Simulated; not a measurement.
The cost of calculations on C2H7Bi

C2H7Bi has 10 atoms, and is taken here with a charge of −1 and with spin multiplicity 2. A run at the PBE0-D4/def2-TZVPD level (193 basis functions) needed 6.0 s, on 4 threads of an Arm Neoverse V1, building on an earlier run. Every run below took under a minute.

Neighbour distances: C–Bi 2.31 Å, C–C 1.52 Å, Bi–H 1.80 Å, C–H 1.10 Å. Single points, computed with an electronic-structure code. Settings: def2-TZVPD (193 functions); unrestricted; no search from other starts; core potential; started from an earlier run. Hardware for each run: 4 threads of an Arm Neoverse V1.

Method     Energy (hartree)  Wall time
PBE-D4     −294.94976        4.2 s
r²SCAN-D4  −295.07851        17 s
PBE0-D4    −294.93448        6.0 s

No ratio to PBE-D4 is drawn for r²SCAN-D4 or PBE0-D4, because of a start from an earlier run. The highest filled level lies above zero in at least one run, where the extra charge is then held only by the finite basis.

The PBE0-D4 run was launched with:
    dft run in.yaml --threads 4 --pin off --events-out ev --progress --plain --max-ram 3916MiB

Each time is the wall time of a single run on a host shared with other jobs, which makes it rough. The times of the program are those of a development build of December 2026. The results hold for the settings shown, and need not be converged.
